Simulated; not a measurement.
# How long does B2PLYP take for C2H4ClN?

C2H4ClN has 8 atoms, and is taken here with a charge of +1 and with spin multiplicity 2. A run at the B2PLYP/6-31G level (48 basis functions) took 3.9 s, on 2 threads of an AMD EPYC 7B13 (Zen 3). Every run below took under a minute.

Neighbour distances: C–Cl 1.73 Å, C–N 1.24 to 1.44 Å, C–H 1.09 to 1.10 Å. Single points, run with an electronic-structure code. Settings: unrestricted. Each run used 2 threads of an AMD EPYC 7B13 (Zen 3).
- RPBE-D3(BJ) (cc-pVTZ, 180 functions): 24 s; energy −593.24151 hartree
- B2PLYP (6-31G, 48 functions; 8 frozen orbitals; no search from other starts; also forces): 3.9 s; energy −592.71513 hartree

No cost ratio is given, since the runs differ in settings.

The B2PLYP/6-31G run was launched with `dft run in.yaml --threads 2 --pin off --events-out ev --progress --plain --max-ram 4352MiB`.

Each time is the wall time of a single run on a shared host, where other jobs can slow it. The program was a development build of December 2026, and later builds may differ in speed. Unless noted, its times include a search for a lower state from other starts. The results hold for the settings shown, and need not be converged.
